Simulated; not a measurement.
Timings for Au4P: PBE, CCSD(T) and more

Au4P has 5 atoms, and is taken here with a charge of −1 and with spin multiplicity 1. A run at the CCSD(T)/def2-SVPD level (164 basis functions) needed 5.0 min, on 4 threads of an Arm Neoverse V2, building on an earlier run. Every run below took under ten minutes.

Neighbour distances: Au–Au 2.85 to 2.87 Å, Au–P 2.31 to 2.41 Å. Single points, computed with an electronic-structure code. Settings: no search from other starts; core potential; started from an earlier run. Each one ran with 4 threads of an Arm Neoverse V2.

Method     Basis                       Energy (hartree)  Correlation energy (hartree)  HOMO–LUMO gap (eV)  Wall time  Notes
PBE-D4     def2-TZVPD (215 functions)  −884.55157        –                             0.96                4.2 s      also forces
B97M-V     def2-TZVPD (215 functions)  −884.36588        –                             0.97                18 s
r²SCAN-D4  def2-TZVPD (215 functions)  −884.72797        –                             1.17                10 s
B3LYP-D4   def2-TZVPD (215 functions)  −884.73820        –                             1.95                6.5 s
PBE0-D4    def2-TZVPD (215 functions)  −884.36167        –                             2.26                6.0 s
ωB97X-V    def2-TZVPD (215 functions)  −884.26428        –                             5.59                17 s
MP2        def2-TZVPD (215 functions)  −882.01249        −1.99907                      –                   6.5 s      5 frozen orbitals
CCSD(T)    def2-SVPD (164 functions)   −881.50516        −1.63247                      –                   5.0 min    5 frozen orbitals

No ratio to PBE-D4/def2-TZVPD is drawn for the higher levels, since the runs differ in settings.

The CCSD(T)/def2-SVPD run was launched with:
    dft run in.yaml --threads 4 --pin off --events-out ev --progress --plain --max-ram 4787MiB

Each time is the wall time of a single run on a host shared with other jobs, which makes it rough. The times of the program are those of a development build of December 2026. Results belong to these settings; their convergence is not shown here.
